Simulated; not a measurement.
# How long does CCSD(T) take for CH2AlFO?

CH2AlFO has 6 atoms, and is taken here with a charge of +1 and with spin multiplicity 2. A run at the CCSD(T)/def2-TZVPP level (163 basis functions) needed 2.3 min, on 2 threads of an Arm Neoverse V1.

Neighbour distances include: Al–O 1.72 Å, Al–C 1.90 Å, C–F 1.37 Å, C–O 1.42 Å. Single points, run with an electronic-structure code. Settings: unrestricted. Each one ran with 2 threads of an Arm Neoverse V1.

| Method | Basis | Energy (hartree) | Correlation energy (hartree) | Wall time | Notes |
| --- | --- | --- | --- | --- | --- |
| PBE-D4 | def2-TZVPP (163 functions) | −456.19802 | – | 3.1 s |  |
| r²SCAN-D4 | def2-TZVPP (163 functions) | −456.42304 | – | 8.0 s |  |
| B3LYP-D4 | def2-TZVPP (163 functions) | −456.57008 | – | 4.6 s |  |
| PBE0-D4 | def2-TZVPP (163 functions) | −456.20927 | – | 4.1 s |  |
| ωB97M-V | def2-TZVPP (163 functions) | −456.46603 | – | 16 s |  |
| B2PLYP | def2-TZVPP (163 functions) | −456.29311 | – | 12 s | 8 frozen orbitals |
| MP2 | def2-QZVPP (301 functions) | −455.76900 | −0.74453 | 33 s | 8 frozen orbitals |
| CCSD(T) | def2-TZVPP (163 functions) | −455.74009 | −0.73247 | 2.3 min | 8 frozen orbitals |

No ratio to PBE-D4/def2-TZVPP is drawn for the higher levels, because of different settings or searches for a lower state.

The CCSD(T)/def2-TZVPP run was launched with `dft run in.yaml --threads 2 --pin off --events-out ev --progress --plain --max-ram 4352MiB`.

Each time is the wall time of a single run on a host shared with other jobs, which makes it rough. The program was a development build of December 2026, and later builds may differ in speed. Unless noted, its times include a search for a lower state from other starts. The results hold for the settings shown, and need not be converged.
